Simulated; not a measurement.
# CH6B2Zn at 4 levels of theory: results, times and hardware

CH6B2Zn has 10 atoms, and is taken here as neutral and with spin multiplicity 1. A run at the CCSD(T)/def2-SVP level (103 basis functions) took 13 s, on 2 threads of an Arm Neoverse V1.

Neighbour distances include: Zn–C 2.10 Å, Zn–B 2.33 Å, B–C 1.51 Å, Zn–H 1.54 Å. Single points, computed with an electronic-structure code. Each one ran with 2 threads of an Arm Neoverse V1.
- PBE0 (def2-TZVPD, 216 functions; also forces): 8.1 s; energy −1870.42412 hartree, HOMO–LUMO gap 6.19 eV, dipole 0.46 D
- MP2 (def2-TZVPP, 241 functions; 8 frozen orbitals): 6.3 s; energy −1869.75285 hartree, correlation energy −1.23568 hartree
- CCSD(T) (def2-SVP, 103 functions; 8 frozen orbitals): 13 s; energy −1868.92322 hartree, correlation energy −0.74574 hartree

No ratio to PBE0/def2-TZVPD is drawn for MP2/def2-TZVPP or CCSD(T)/def2-SVP, since the runs differ in settings.

Another geometry was used too. Neighbour distances include: Zn–C 2.03 Å, Zn–B 2.48 Å, B–C 1.53 Å, Zn–H 1.51 Å. Single point, computed with an electronic-structure code. Settings: def2-SVP (103 functions); no search from other starts. r²SCAN-D4 took 2.2 s on 2 threads of an Arm Neoverse V1. Result: energy −1870.36494 hartree.

The CCSD(T)/def2-SVP run was launched with `dft run input.yaml --threads 2 --pin off --max-ram 4350MiB --events-out events.jsonl --progress --plain --runs-dir runs`.

Times are wall-clock times, each measured once on a host shared with other jobs, which makes it rough. The program was a development build of December 2026, and later builds may differ in speed. Unless noted, its times include a search for a lower state from other starts. Results belong to these settings; their convergence is not shown here.
